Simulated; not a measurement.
# Mo31InS63 at 3 levels of theory: results, times and hardware

The system is a supercell of composition Mo31InS63 with a charge of −1 per cell. A run at the HSE06 level (95 atoms, 1×1×1 shifted k mesh) finished in 2.4 min, on one NVIDIA H100 GPU and 4 threads of an AMD EPYC 7R13 (Zen 3), building on an earlier run. Every run below took under five minutes.

Cell: 95 atoms, edges of 12.489, 12.489 and 12.083 Å, angles of 90°, 90° and 120°, 17.18 Å³ per atom. Single points with forces, run with an electronic-structure code. Settings: spin-polarised; total moment held. Each run used one NVIDIA H100 GPU and 4 threads of an AMD EPYC 7R13 (Zen 3).

| Method | Basis | k mesh | Gap (eV) | Largest force (eV/Å) | Net moment (μB) | Wall time | Notes |
| --- | --- | --- | --- | --- | --- | --- | --- |
| PBE | PAW (an earlier set), 420 eV | 2×2×2 shifted | 0.12 | 0.095 | 2.00 | 43 s | started from an earlier run; also populations, field gradients and analysis of states |
| r²SCAN | PAW (an earlier set), 500 eV | 1×1×1 shifted | 0.37 | 0.232 | 2.00 | 15 s |  |
| HSE06 | PAW (an earlier set), 420 eV | 1×1×1 shifted | – | 0.579 | – | 2.4 min | started from an earlier run; also populations, field gradients and analysis of states |

No ratio to PBE is drawn for r²SCAN or HSE06, since the runs differ in settings. At one k point in this cell, the results of HSE06 may be off.

Each time is the wall time of a single run on a shared host, where other jobs can slow it. Other jobs may have used the GPU too. The times of the program are those of a development build of December 2026. With spin, its times can include a search for a lower state. Gaps lie between the cell's highest filled and lowest empty level on the k mesh. The results hold for the settings shown, and need not be converged.
